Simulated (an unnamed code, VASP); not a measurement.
# What HSE06 cost for Ge63Se

The system is a supercell of composition Ge63Se with a charge of +2 per cell. A run at the HSE06 level (64 atoms, 1×1×1 shifted k mesh) finished in 62 s in the unnamed code, on one NVIDIA GB300 GPU and 8 threads of an Arm Neoverse V2.

Cell: 64 atoms, edges of 11.351 Å, angles of 90°, 22.85 Å³ per atom. Single point with forces, populations and analysis of states, computed with the unnamed code. Settings: plane waves to 420 eV with PAW; a 1×1×1 shifted k mesh; no spin polarisation; symmetry off. HSE06 took 62 s on one NVIDIA GB300 GPU and 8 threads of an Arm Neoverse V2. Result: largest force 0.058 eV/Å.

At one k point in this cell, the results of HSE06 may be off.

The cell is the same as above. Single point with forces, stress and fields on a grid, run with VASP 6.6.1. Settings: plane waves to 520 eV with PAW (Ge_d, Se); a 1×1×1 shifted k mesh; no spin polarisation; symmetry off. Result: largest force 0.246 eV/Å.

The HSE06 run was launched with `dft run in.yaml --threads 8 --pin off --max-ram 118750MiB --runs-dir r --events-out ev --progress --plain --backend cuda --devices 0,`.

Each time is the wall time of a single run on a shared host, where other jobs can slow it. Other jobs may have used the GPU too. The times of the unnamed code are those of a development build of December 2026. Results belong to these settings; their convergence is not shown here.
